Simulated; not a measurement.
# C3H5N: results and run times by method

C3H5N has 9 atoms, and is taken here with a charge of −1 and with spin multiplicity 2. A run at the PBE-QIDH/aug-cc-pVDZ level (137 basis functions) needed 15 s, on 2 threads of an Arm Neoverse V1. Every run below took under a minute.

Neighbour distances: C–N 1.27 Å, C–C 1.33 to 1.47 Å, N–H 1.02 Å, C–H 1.08 to 1.09 Å. Single point with forces, computed with an electronic-structure code. Settings: STO-3G (25 functions); unrestricted. PBE0-DH (4 frozen orbitals) took 3.9 s on 2 threads of an Arm Neoverse V1. Result: energy −169.43793 hartree.

Another geometry was used too. Neighbour distances: C–N 1.24 Å, C–C 1.35 to 1.44 Å, N–H 1.14 Å, C–H 1.03 to 1.15 Å. The geometry need not be a minimum. Single point with forces, computed with an electronic-structure code. Settings: aug-cc-pVDZ (137 functions); unrestricted; no search from other starts; density fitting. PBE-QIDH (4 frozen orbitals) took 15 s on 2 threads of an Arm Neoverse V1. Result: energy −171.74085 hartree.

The PBE-QIDH/aug-cc-pVDZ run was launched with `dft run in.yaml --threads 2 --pin off --events-out ev --progress --plain --max-ram 4352MiB`.

Times are wall-clock times, each measured once on a shared host, where other jobs can slow it. The program was a development build of December 2026, and later builds may differ in speed. Unless noted, its times include a search for a lower state from other starts. Results belong to these settings; their convergence is not shown here.
